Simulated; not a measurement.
# Timings for KMg3AlSi3H2O12: PBE and r²SCAN

The system is a periodic cell of composition KMg3AlSi3H2O12. A run at the r²SCAN level (22 atoms, 5×5×3 k mesh) needed 1.7 min, on 1 thread of an AMD EPYC 9R45 (Zen 5). Every run below took under five minutes.

Cell: 22 atoms, space group P1, edges of 5.361, 5.364 and 10.579 Å, angles of 79.1°, 84.6° and 60°, 11.76 Å³ per atom. Single points with forces, stress, populations and field gradients, run with an electronic-structure code. Settings: a 5×5×3 k mesh; no spin polarisation. Each run used 1 thread of an AMD EPYC 9R45 (Zen 5).

| Method | Basis | Gap (eV) | Pressure (GPa) | Largest force (eV/Å) | Wall time |
| --- | --- | --- | --- | --- | --- |
| PBE | PAW, 420 eV | 4.22 | −0.1 | 0.135 | 48 s |
| r²SCAN | PAW, 500 eV | 4.87 | −4.8 | 0.496 | 1.7 min |

No ratio is drawn from the two times, since the runs differ in settings.

The r²SCAN run was launched with `dft run input.yaml --threads 1 --pin off --max-ram 2560MiB --backend cpu --events-out ev --progress --plain --runs-dir out`.

Times are wall-clock times, each measured once on a shared host, where other jobs can slow it. The program was a development build of December 2026, and later builds may differ in speed. Gaps are read on the k mesh, which can miss the band edges. The results hold for the settings shown, and need not be converged.
